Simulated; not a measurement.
# AlGeH3OF2: results and run times by method

AlGeH3OF2 (SMILES [OH][Ge]([F])([F])[AlH2]) has 8 atoms, and is taken here as neutral and with spin multiplicity 1. A run at the CCSD(T)/def2-TZVPP level (225 basis functions) needed 2.7 min, on 4 threads of an Arm Neoverse V1. Every run below took under five minutes.

Neighbour distances include: Al–Ge 2.50 Å, Ge–F 1.74 Å, Ge–O 1.76 Å, Al–H 1.58 Å. Single points, computed with an electronic-structure code. Hardware for each run: 4 threads of an Arm Neoverse V1.

| Method | Basis | Energy (hartree) | Correlation energy (hartree) | HOMO–LUMO gap (eV) | Dipole (D) | Wall time | Notes |
| --- | --- | --- | --- | --- | --- | --- | --- |
| LDA | def2-TZVPP (225 functions) | −2590.35564 | – | 3.78 | – | 1.8 s |  |
| revPBE-D4 | def2-TZVPP (225 functions) | −2596.08999 | – | 3.93 | – | 1.9 s |  |
| B97M-V | def2-TZVPP (225 functions) | −2595.84850 | – | 4.32 | – | 9.0 s |  |
| r²SCAN-D4 | def2-TZVPP (225 functions) | −2596.23450 | – | 4.45 | 2.51 | 5.5 s | also forces |
| HSE06-D4 | def2-TZVPP (225 functions) | −2595.72483 | – | 5.14 | – | 4.2 s |  |
| LC-ωPBE | def2-TZVPP (225 functions) | −2595.87979 | – | 10.58 | – | 3.3 s |  |
| PBE0-D4 | def2-TZVPP (225 functions) | −2595.74186 | – | 5.90 | – | 4.0 s |  |
| B2PLYP | def2-TZVPP (225 functions) | −2595.75402 | – | – | – | 6.5 s | 17 frozen orbitals |
| MP2 | def2-QZVPP (420 functions) | −2594.48524 | −1.40194 | – | – | 22 s | 17 frozen orbitals |
| RPA@PBE | def2-TZVPP (225 functions) | −2594.57324 | −1.64093 | – | – | 4.7 s | 17 frozen orbitals |
| CCSD(T) | def2-TZVPP (225 functions) | −2594.13258 | −1.11210 | – | – | 2.7 min | 17 frozen orbitals |

With matching settings and hardware, B2PLYP/def2-TZVPP took about 3.6 times as long as LDA/def2-TZVPP, RPA@PBE/def2-TZVPP about 2.6 times and CCSD(T)/def2-TZVPP about 89 times. No ratio to LDA/def2-TZVPP is drawn for r²SCAN-D4/def2-TZVPP or MP2/def2-QZVPP, since the runs differ in settings.

The CCSD(T)/def2-TZVPP run was launched with `dft run in.yaml --threads 4 --pin off --events-out ev --progress --plain --max-ram 10444MiB`.

Times are wall-clock times, each measured once on a host shared with other jobs, which makes it rough. The times of the program are those of a development build of December 2026. Unless noted, its times include a search for a lower state from other starts. The results hold for the settings shown, and need not be converged.
